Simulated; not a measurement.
# What PBE and B2PLYP cost for Ti2O2

Ti2O2 has 4 atoms, and is taken here with a charge of −1 and with spin multiplicity 2. A run at the B2PLYP/def2-TZVPD level (176 basis functions) took 64 s, on 4 threads of an Arm Neoverse V1, building on an earlier run. Every run below took under five minutes.

Neighbour distances: Ti–Ti 3.15 Å, Ti–O 1.64 to 2.00 Å. Single points, run with an electronic-structure code. Settings: def2-TZVPD (176 functions); unrestricted; no search from other starts; started from an earlier run. Each run used 4 threads of an Arm Neoverse V1.
- PBE-D4 (also forces): 20 s; energy −1848.95553 hartree
- r²SCAN-D4: 30 s; energy −1849.39946 hartree
- CAM-B3LYP-D4: 33 s; energy −1849.53567 hartree
- PBE0-D4: 33 s; energy −1848.95620 hartree
- B2PLYP (12 frozen orbitals): 64 s; energy −1849.07871 hartree

No ratio to PBE-D4 is drawn for the higher levels, since the runs differ in settings. The highest filled level lies above zero in at least one run, where the extra charge is then held only by the finite basis. ⟨S²⟩ of the unrestricted determinant reaches 2.01, against 0.75 for a pure spin state.

The B2PLYP run was launched with `dft run in.yaml --threads 4 --pin off --events-out ev --progress --plain --max-ram 3916MiB`.

Each time is the wall time of a single run on a shared host, where other jobs can slow it. The program was a development build of December 2026, and later builds may differ in speed. The results hold for the settings shown, and need not be converged.
